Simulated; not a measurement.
The cost of calculations on AgP2

The system is a crystal of composition AgP2. A relaxation of cell and atoms at the r²SCAN level (12 atoms, 6×6×4 k mesh) took 2.3 min, on 4 threads of an Arm Neoverse V1.

Starting cell: 12 atoms, space group P2_1/c, edges of 6.211, 5.075 and 7.832 Å, angles of 90°, 113.5° and 90°, 18.87 Å³ per atom. Relaxations of cell and atoms, run with an electronic-structure code. Settings: a 6×6×4 k mesh; no spin polarisation.

Method  Basis        Relaxed volume (Å³/atom)  Gap (eV)  Wall time  Hardware
PBE     PAW, 420 eV  19.28                     0.65      94 s       4 threads, Intel Xeon Platinum 8259CL (Cascade Lake)
r²SCAN  PAW, 500 eV  18.96                     0.86      2.3 min    4 threads, Arm Neoverse V1

No ratio is drawn from the two times, since the runs differ in hardware and settings.

The r²SCAN run was launched with:
    dft run input.yaml --threads 4 --pin off --max-ram 8192MiB --backend cpu --events-out ev --progress --plain --runs-dir out

Each time is the wall time of a single run on a host shared with other jobs, which makes it rough. The program was a development build of December 2026, and later builds may differ in speed. Gaps are read on the k mesh, which can miss the band edges. Results belong to these settings; their convergence is not shown here.
